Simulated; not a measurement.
# Timings for CH7NSeSi: PBE, CCSD(T) and more

CH7NSeSi (SMILES NC([SiH3])[SeH]) has 11 atoms, and is taken here as neutral and with spin multiplicity 1. A run at the CCSD(T)/def2-TZVPP level (250 basis functions) took 3.0 min, on 4 threads of an Arm Neoverse V1. Every run below took under five minutes.

Neighbour distances include: C–Se 1.98 Å, Si–C 1.89 Å, C–N 1.45 Å, Se–H 1.47 Å. Single points, computed with an electronic-structure code. Each one ran with 4 threads of an Arm Neoverse V1.

| Method | Basis | Energy (hartree) | Correlation energy (hartree) | HOMO–LUMO gap (eV) | Dipole (D) | Wall time | Notes |
| --- | --- | --- | --- | --- | --- | --- | --- |
| PBE-D4 | def2-TZVPP (250 functions) | −2787.51206 | – | 4.05 | 1.85 | 3.0 s | also forces |
| r²SCAN-D4 | def2-TZVPP (250 functions) | −2788.04841 | – | 4.56 | 1.98 | 6.0 s | also forces |
| PBE0-D4 | def2-TZVPP (250 functions) | −2787.62858 | – | 6.10 | – | 3.6 s |  |
| ωB97M-V | def2-TZVPP (250 functions) | −2787.93155 | – | 10.06 | 1.94 | 13 s | also forces |
| ωB97X-V | def2-TZVPP (250 functions) | −2787.84786 | – | 10.44 | – | 9.5 s |  |
| B2PLYP | def2-TZVPP (250 functions) | −2787.55652 | – | – | – | 6.0 s | 16 frozen orbitals |
| MP2 | def2-QZVPP (483 functions) | −2786.39197 | −1.13672 | – | – | 25 s | 16 frozen orbitals |
| CCSD(T) | def2-TZVPP (250 functions) | −2786.06725 | −0.87321 | – | – | 3.0 min | 16 frozen orbitals |

With matching settings and hardware, r²SCAN-D4/def2-TZVPP took about 2.0 times as long as PBE-D4/def2-TZVPP, and ωB97M-V/def2-TZVPP about 4.2 times. No ratio to PBE-D4/def2-TZVPP is drawn for the other higher levels, since the runs differ in settings.

The CCSD(T)/def2-TZVPP run was launched with `dft run in.yaml --threads 4 --pin off --events-out ev --progress --plain --max-ram 10444MiB`.

Each time is the wall time of a single run on a shared host, where other jobs can slow it. The times of the program are those of a development build of December 2026. Unless noted, its times include a search for a lower state from other starts. Results belong to these settings; their convergence is not shown here.
